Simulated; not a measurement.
What r²SCAN and CCSD(T) cost for CaSiOCl

CaSiOCl (SMILES [Cl][Ca-]1[O+]=[Si]1) has 4 atoms, and is taken here as neutral and with spin multiplicity 2. A run at the CCSD(T)/def2-SVP level (74 basis functions) took 35 s, on 1 thread of an AMD EPYC (Zen 3). Every run below took under a minute.

Neighbour distances: Ca–Cl 2.46 Å, Ca–Si 3.03 Å, Ca–O 2.15 Å, Si–O 1.61 Å. Single points, computed with an electronic-structure code. Settings: unrestricted. Each one ran with 1 thread of an AMD EPYC (Zen 3).

Method   Basis                       Energy (hartree)  Correlation energy (hartree)  Dipole (D)  Wall time  Notes
PBE0     def2-TZVPD (165 functions)  −1502.16064       –                             3.14        43 s       also forces
MP2      def2-TZVPP (151 functions)  −1500.96365       −0.71154                      –           46 s       16 frozen orbitals
CCSD(T)  def2-SVP (74 functions)     −1500.35907       −0.54677                      –           35 s       16 frozen orbitals

No ratio to PBE0/def2-TZVPD is drawn for MP2/def2-TZVPP or CCSD(T)/def2-SVP, since the runs differ in settings.

Another geometry was used too. Neighbour distances: Ca–Cl 2.45 Å, Ca–Si 2.75 Å, Ca–O 2.80 Å, Si–O 1.52 Å. Single point, run with an electronic-structure code. Settings: def2-SVP (74 functions); unrestricted; no search from other starts. r²SCAN-D4 took 18 s on 1 thread of an AMD EPYC (Zen 3). Result: energy −1502.08185 hartree.

A busy host probably lengthened the run of r²SCAN-D4.

The CCSD(T)/def2-SVP run was launched with:
    dft run input.yaml --threads 1 --pin off --max-ram 2610MiB --events-out events.jsonl --progress --plain --runs-dir runs

Times are wall-clock times, each measured once on a host shared with other jobs, which makes it rough. The program was a development build of December 2026, and later builds may differ in speed. Unless noted, its times include a search for a lower state from other starts. Results belong to these settings; their convergence is not shown here.
